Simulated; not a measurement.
# What PBE and HSE06 cost for Hf32AlO64

The system is a supercell of composition Hf32AlO64 with a charge of +1 per cell. A run at the HSE06 level (97 atoms, 1×1×1 k mesh) finished in 17 s, on one NVIDIA H100 GPU and 4 threads of an AMD EPYC 7R13 (Zen 3), building on an earlier run. Every run below took under a minute.

Cell: 97 atoms, edges of 10.323, 10.425 and 10.705 Å, angles of 90°, 99.7° and 90°, 11.71 Å³ per atom. Single points with forces, run with an electronic-structure code. Settings: no spin polarisation. Each run used one NVIDIA H100 GPU and 4 threads of an AMD EPYC 7R13 (Zen 3).
- PBE (plane waves to 420 eV with PAW (an earlier set); 2×2×2 shifted mesh; started from an earlier run; also populations and analysis of states): 13 s; gap 1.68 eV, largest force 0.050 eV/Å
- r²SCAN (plane waves to 500 eV with PAW (an earlier set); 1×1×1 mesh): 3.0 s; gap 1.83 eV, largest force 0.349 eV/Å
- HSE06 (plane waves to 420 eV with PAW (an earlier set); 1×1×1 mesh; started from an earlier run; also populations and analysis of states): 17 s; gap 2.50 eV, largest force 0.333 eV/Å

No ratio to PBE is drawn for r²SCAN or HSE06, since the runs differ in settings.

Times are wall-clock times, each measured once on a host shared with other jobs, which makes it rough. Other jobs may have used the GPU too. The times of the program are those of a development build of December 2026. Gaps lie between the cell's highest filled and lowest empty level on the k mesh. The results hold for the settings shown, and need not be converged.
